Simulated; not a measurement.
# How long does CCSD(T) take for C6H15AlO3?

C6H15AlO3 (SMILES CC[O][Al]([O]CC)[O]CC) has 25 atoms, and is taken here as neutral and with spin multiplicity 1. A run at the CCSD(T)/def2-TZVPP level (531 basis functions) needed 2.5 min, on one NVIDIA H100 GPU and 4 threads of an AMD EPYC 7R13 (Zen 3). Every run below took under five minutes.

Neighbour distances: Al–O 1.68 Å, C–O 1.40 Å, C–C 1.51 Å, C–H 1.09 to 1.10 Å. Single points, run with an electronic-structure code. Each one ran with one NVIDIA H100 GPU and 4 threads of an AMD EPYC 7R13 (Zen 3).

| Method | Basis | Energy (hartree) | Correlation energy (hartree) | HOMO–LUMO gap (eV) | Dipole (D) | Wall time | Notes |
| --- | --- | --- | --- | --- | --- | --- | --- |
| LDA | def2-TZVPP (531 functions) | −701.20577 | – | 5.32 | – | 5.0 s |  |
| BLYP-D4 | def2-TZVPP (531 functions) | −705.98622 | – | 5.42 | – | 6.0 s |  |
| B97M-V | def2-TZVPP (531 functions) | −705.99812 | – | 5.96 | – | 10 s |  |
| r²SCAN-D4 | def2-TZVPP (531 functions) | −705.83877 | – | 6.19 | 0.25 | 8.0 s | also forces |
| CAM-B3LYP-D4 | def2-TZVPP (531 functions) | −705.93949 | – | 10.16 | – | 8.5 s |  |
| HSE06-D4 | def2-TZVPP (531 functions) | −705.44987 | – | 7.06 | – | 14 s |  |
| PBE0-D4 | def2-TZVPP (531 functions) | −705.48218 | – | 7.84 | – | 10 s |  |
| PBE-QIDH | def2-TZVPP (531 functions) | −705.32187 | – | – | – | 6.5 s | 14 frozen orbitals |
| MP2 | def2-QZVPP (1033 functions) | −704.79011 | −1.95473 | – | – | 17 s | 14 frozen orbitals |
| RPA@PBE | def2-TZVPP (531 functions) | −705.66083 | −2.96525 | – | – | 11 s | 14 frozen orbitals |
| CCSD(T) | def2-TZVPP (531 functions) | −704.77837 | −1.97273 | – | – | 2.5 min | 14 frozen orbitals |

No ratio to LDA/def2-TZVPP is drawn for the higher levels, because of different settings or a GPU on a shared host.

The CCSD(T)/def2-TZVPP run was launched with `dft run in.yaml --threads 4 --pin off --events-out ev --progress --plain --max-ram 41984MiB --backend cuda --devices 0, --max-vram 37GiB`.

Each time is the wall time of a single run on a shared host, where other jobs can slow it. Other jobs may have used the GPU too. The program was a development build of December 2026, and later builds may differ in speed. Unless noted, its times include a search for a lower state from other starts. The results hold for the settings shown, and need not be converged.
